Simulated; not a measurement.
# C6H6FN2 at 3 levels of theory: results, times and hardware

C6H6FN2 (SMILES C#Cc1[nH]c(F)c[n+]1C) has 15 atoms, and is taken here with a charge of +1 and with spin multiplicity 1. A run at the CCSD(T)/def2-SVP level (156 basis functions) finished in 50 s, on 4 threads of an Arm Neoverse V2. Every run below took under a minute.

Neighbour distances include: C–F 1.30 Å, C–N 1.35 to 1.47 Å, C–C 1.21 to 1.40 Å, N–H 1.02 Å. Single points, run with an electronic-structure code. Each one ran with 4 threads of an Arm Neoverse V2.

| Method | Basis | Energy (hartree) | Correlation energy (hartree) | Wall time | Notes |
| --- | --- | --- | --- | --- | --- |
| MP2 | def2-TZVPP (363 functions) | −440.48119 | −1.57513 | 13 s | 9 frozen orbitals |
| CCSD(T) | def2-SVP (156 functions) | −439.77671 | −1.37194 | 50 s | 9 frozen orbitals |

No cost ratio is given, since the runs differ in settings.

Another geometry was used too. Neighbour distances include: C–F 1.30 Å, C–N 1.34 to 1.44 Å, C–C 1.20 to 1.40 Å, N–H 1.01 Å. Single point, run with an electronic-structure code. Settings: def2-SVP (156 functions); no search from other starts. r²SCAN-D4 took 2.0 s on 4 threads of an Arm Neoverse V2. Result: energy −440.71601 hartree.

The CCSD(T)/def2-SVP run was launched with `dft run input.yaml --threads 4 --pin off --max-ram 7830MiB --events-out events.jsonl --progress --plain --runs-dir runs`.

Times are wall-clock times, each measured once on a shared host, where other jobs can slow it. The times of the program are those of a development build of December 2026. Unless noted, its times include a search for a lower state from other starts. Results belong to these settings; their convergence is not shown here.
